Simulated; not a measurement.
# C4H6ClFO: results and run times by method

C4H6ClFO (SMILES FCC1OCC1Cl) has 13 atoms, and is taken here as neutral and with spin multiplicity 1. A run at the r²SCAN-D4/def2-SVP level (132 basis functions) needed 1.8 s, on 4 threads of an Arm Neoverse V1.

Neighbour distances include: C–Cl 1.77 Å, C–F 1.37 Å, C–O 1.43 Å, C–C 1.52 to 1.54 Å. Single points, run with an electronic-structure code. Each run used 4 threads of an Arm Neoverse V1.

| Method | Basis | Energy (hartree) | Wall time | Notes |
| --- | --- | --- | --- | --- |
| r²SCAN-D4 | def2-SVP (132 functions) | −790.65511 | 1.8 s | no search from other starts |
| HF | STO-3G (45 functions) | −779.55696 | 0.18 s |  |

No ratio is drawn from the two times, since the runs differ in settings.

The r²SCAN-D4/def2-SVP run was launched with `dft run input.yaml --threads 4 --pin off --max-ram 7830MiB --events-out events.jsonl --progress --plain --runs-dir runs`.

Each time is the wall time of a single run on a shared host, where other jobs can slow it. The program was a development build of December 2026, and later builds may differ in speed. Unless noted, its times include a search for a lower state from other starts. Results belong to these settings; their convergence is not shown here.
